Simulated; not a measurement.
How long does r²SCAN take for C5H5ClO2?

C5H5ClO2 (SMILES Cc1coc(O)c1Cl) has 13 atoms, and is taken here as neutral and with spin multiplicity 1. A run at the r²SCAN-D4/def2-SVP level (141 basis functions) finished in 0.78 s, on 4 threads of an AMD EPYC 9R45 (Zen 5).

Neighbour distances include: C–Cl 1.71 Å, C–O 1.34 to 1.36 Å, C–C 1.36 to 1.48 Å, O–H 0.97 Å. Single points, computed with an electronic-structure code. Hardware for each run: 4 threads of an AMD EPYC 9R45 (Zen 5).

Method     Basis                     Energy (hartree)  Wall time  Notes
r²SCAN-D4  def2-SVP (141 functions)  −803.54912        0.78 s     no search from other starts
HF         STO-3G (49 functions)     −792.17344        0.14 s

No ratio is drawn from the two times, since the runs differ in settings.

The r²SCAN-D4/def2-SVP run was launched with:
    dft run input.yaml --threads 4 --pin off --max-ram 7830MiB --events-out events.jsonl --progress --plain --runs-dir runs

Times are wall-clock times, each measured once on a host shared with other jobs, which makes it rough. The times of the program are those of a development build of December 2026. Unless noted, its times include a search for a lower state from other starts. The results hold for the settings shown, and need not be converged.
